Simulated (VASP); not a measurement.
How long does r²SCAN take for K?

The system is a crystal of composition K. A run at the r²SCAN level (8 atoms, 4×4×4 k mesh) finished in 16 min in VASP, with 1 MPI rank on an AMD EPYC (Zen 5).

Cell: 8 atoms, space group Pm-3n, edges of 8.490 Å, angles of 90°, 76.51 Å³ per atom. Single points, computed with VASP 6.6.1. Settings: plane waves to 520 eV with PAW (K_sv); a 4×4×4 k mesh; no spin polarisation.

Method  Gap (eV)  Pressure (GPa)  Wall time  Hardware                                               Notes
LDA     none      −0.5            10 min     1 MPI rank, Intel Xeon Platinum 8259CL (Cascade Lake)  also fields on a grid
r²SCAN  none      0.0             16 min     1 MPI rank, AMD EPYC (Zen 5)

No cost ratio is given, since the runs differ in hardware and settings. The time of r²SCAN includes a first step with PBE, which took 2.4 min.

Each step of the r²SCAN run was launched with:
    mpirun -np 1 vasp_std > vasp.out

Times are wall-clock times, each measured once on a shared host, where other jobs can slow it. The results hold for the settings shown, and need not be converged.
